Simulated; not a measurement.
# CuCd5S4I4: results and run times by method

CuCd5S4I4 has 14 atoms, and is taken here with a charge of −1 and with spin multiplicity 3, which need not be its ground state. A run at the PBE-QIDH/def2-TZVP level (593 basis functions) finished in 42 s, on one NVIDIA H100 GPU and 2 threads of an AMD EPYC 7R13 (Zen 3), building on an earlier run. Every run below took under a minute.

Neighbour distances include: Cd–I 2.70 to 2.97 Å, Cd–Cd 3.15 to 3.54 Å, Cu–I 2.63 Å, Cu–Cd 2.83 to 3.31 Å. Single points, run with an electronic-structure code. Settings: def2-TZVP (593 functions); unrestricted; no search from other starts; density fitting; core potential. Each one ran with one NVIDIA H100 GPU and 2 threads of an AMD EPYC 7R13 (Zen 3).

| Method | Energy (hartree) | Wall time | Notes |
| --- | --- | --- | --- |
| PBE-D4 | −5262.77157 | 17 s | started from an earlier run |
| PBE0-D4 | −5262.93380 | 21 s |  |
| PBE-QIDH | −5261.03443 | 42 s | 45 frozen orbitals; started from an earlier run |

No ratio to PBE-D4 is drawn for PBE0-D4 or PBE-QIDH, because of different settings or a start from an earlier run.

The PBE-QIDH run was launched with `dft run in.yaml --threads 2 --pin off --events-out ev --progress --plain --max-ram 32768MiB --backend cuda --devices 0, --max-vram 18GiB`.

Each time is the wall time of a single run on a shared host, where other jobs can slow it. Other jobs may have used the GPU too. The times of the program are those of a development build of December 2026. Results belong to these settings; their convergence is not shown here.
